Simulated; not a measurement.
What PBE and B2PLYP cost for C6H2F3

C6H2F3 (SMILES Fc1[c]c(F)cc(F)c1) has 11 atoms, and is taken here as neutral and with spin multiplicity 2. A run at the B2PLYP/def2-TZVPPD level finished in 93 s, on 8 threads of an AMD EPYC (Zen 3). Every run below took under five minutes.

Neighbour distances: C–F 1.33 Å, C–C 1.37 to 1.39 Å, C–H 1.08 Å. Single points, run with an electronic-structure code. Settings: def2-TZVPPD; unrestricted. Each one ran with 8 threads of an AMD EPYC (Zen 3).

Method     Energy (hartree)  Wall time  Notes
LDA        −525.51002        31 s
PBE-D4     −528.93456        47 s
r²SCAN-D4  −529.24379        46 s
B3LYP-D4   −529.50257        61 s
PBE0-D4    −528.94104        38 s
ωB97M-V    −529.33855        2.9 min
B2PLYP     −529.13033        93 s       9 frozen orbitals

No ratio to PBE-D4 is drawn for the higher levels, because of searches for a lower state.

The B2PLYP run was launched with:
    dft run input.yaml --threads 8 --pin off --max-ram 22528MiB --backend cpu --events-out ev --progress --plain --runs-dir out

Times are wall-clock times, each measured once on a host shared with other jobs, which makes it rough. The times of the program are those of a development build of December 2026. Unless noted, its times include a search for a lower state from other starts. Results belong to these settings; their convergence is not shown here.
